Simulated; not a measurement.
# CH5ClO2Si: results and run times by method

CH5ClO2Si has 10 atoms, and is taken here as neutral and with spin multiplicity 1. A run at the CCSD(T)/def2-TZVPP level (247 basis functions) needed 2.6 min, on 4 threads of an Arm Neoverse V1. Every run below took under five minutes.

Neighbour distances include: Si–Cl 2.09 Å, Si–O 1.62 to 1.85 Å, Si–C 1.96 Å, C–O 1.50 Å. The geometry comes from a search for a transition state. Single points, computed with an electronic-structure code. Hardware for each run: 4 threads of an Arm Neoverse V1.

| Method | Basis | Energy (hartree) | Correlation energy (hartree) | HOMO–LUMO gap (eV) | Wall time | Notes |
| --- | --- | --- | --- | --- | --- | --- |
| BLYP-D4 | def2-TZVPP (247 functions) | −941.34401 | – | – | 2.1 s |  |
| PBE-D4 | def2-TZVPP (247 functions) | −940.84239 | – | – | 2.1 s |  |
| B97M-V | def2-TZVPP (247 functions) | −941.14144 | – | – | 11 s |  |
| r²SCAN-D4 | def2-TZVPP (247 functions) | −941.23337 | – | – | 4.3 s |  |
| HF | STO-3G (38 functions) | −928.11139 | – | – | 0.15 s |  |
| B3LYP-D4 | def2-TZVPP (247 functions) | −941.42853 | – | – | 2.8 s |  |
| PBE0-D4 | def2-TZVPP (247 functions) | −940.90669 | – | 6.88 | 3.4 s |  |
| ωB97M-V | def2-TZVPP (247 functions) | −941.27366 | – | – | 9.0 s |  |
| PBE-QIDH | def2-TZVPP (247 functions) | −940.70694 | – | – | 6.0 s | 13 frozen orbitals |
| MP2 | def2-QZVPP (461 functions) | −940.14103 | −1.06936 | – | 22 s | 13 frozen orbitals |
| RPA@PBE | def2-TZVPP (247 functions) | −940.54630 | −1.57311 | – | 5.5 s | 13 frozen orbitals |
| CCSD(T) | def2-TZVPP (247 functions) | −940.10441 | −1.06407 | – | 2.6 min | 13 frozen orbitals |

On like hardware and at like settings, PBE-QIDH/def2-TZVPP took about 2.8 times as long as PBE-D4/def2-TZVPP, RPA@PBE/def2-TZVPP about 2.6 times and CCSD(T)/def2-TZVPP about 73 times. No ratio to PBE-D4/def2-TZVPP is drawn for MP2/def2-QZVPP, since the runs differ in settings.

The CCSD(T)/def2-TZVPP run was launched with `dft run in.yaml --threads 4 --pin off --events-out ev --progress --plain --max-ram 9574MiB`.

Times are wall-clock times, each measured once on a shared host, where other jobs can slow it. The program was a development build of December 2026, and later builds may differ in speed. Unless noted, its times include a search for a lower state from other starts. Results belong to these settings; their convergence is not shown here.
